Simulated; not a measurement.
# The cost of calculations on C10H22N2Si

C10H22N2Si has 35 atoms, and is taken here as neutral and with spin multiplicity 3, which need not be its ground state. A run at the PBE0-D4/def2-SVP level (296 basis functions) needed 57 s, on 4 threads of an Arm Neoverse V1. Every run below took under a minute.

Neighbour distances include: Si–N 1.75 Å, Si–C 1.89 Å, C–N 1.46 Å, C–C 1.35 to 1.54 Å. Single points, computed with an electronic-structure code. Settings: def2-SVP (296 functions); unrestricted; no search from other starts. Hardware for each run: 4 threads of an Arm Neoverse V1.

| Method | Energy (hartree) | Wall time | Notes |
| --- | --- | --- | --- |
| PBE | −791.87925 | 20 s |  |
| r²SCAN-D4 | −792.39984 | 34 s | started from an earlier run |
| PBE0-D4 | −792.02506 | 57 s |  |

On like hardware and at like settings, PBE0-D4 took about 2.8 times as long as PBE. No ratio to PBE is drawn for r²SCAN-D4, since the runs differ in settings.

The PBE0-D4 run was launched with `dft run in.yaml --threads 4 --pin off --events-out ev --progress --plain --max-ram 6963MiB`.

Each time is the wall time of a single run on a shared host, where other jobs can slow it. The times of the program are those of a development build of December 2026. Results belong to these settings; their convergence is not shown here.
